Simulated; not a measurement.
How long does r²SCAN take for AlSiH3ClF?

AlSiH3ClF (SMILES [F][AlH-]([SiH2+])[Cl]) has 7 atoms, and is taken here as neutral and with spin multiplicity 1. A run at the r²SCAN-D4/def2-SVP level (83 basis functions) needed 1.4 s, on 2 threads of an Arm Neoverse V2. Every run below took under ten seconds.

Neighbour distances include: Al–Cl 2.05 Å, Al–Si 2.51 Å, Al–F 1.68 Å, Si–H 1.48 Å. Single points, run with an electronic-structure code. Each one ran with 2 threads of an Arm Neoverse V2.

Method     Basis                    Energy (hartree)  HOMO–LUMO gap (eV)  Wall time  Notes
r²SCAN-D4  def2-SVP (83 functions)  −1093.31695       1.85                1.4 s      no search from other starts
HF         STO-3G (35 functions)    −1079.04195       –                   0.12 s

No ratio is drawn from the two times, since the runs differ in settings.

The r²SCAN-D4/def2-SVP run was launched with:
    dft run input.yaml --threads 2 --pin off --max-ram 4350MiB --events-out events.jsonl --progress --plain --runs-dir runs

Each time is the wall time of a single run on a shared host, where other jobs can slow it. The times of the program are those of a development build of December 2026. Unless noted, its times include a search for a lower state from other starts. The results hold for the settings shown, and need not be converged.
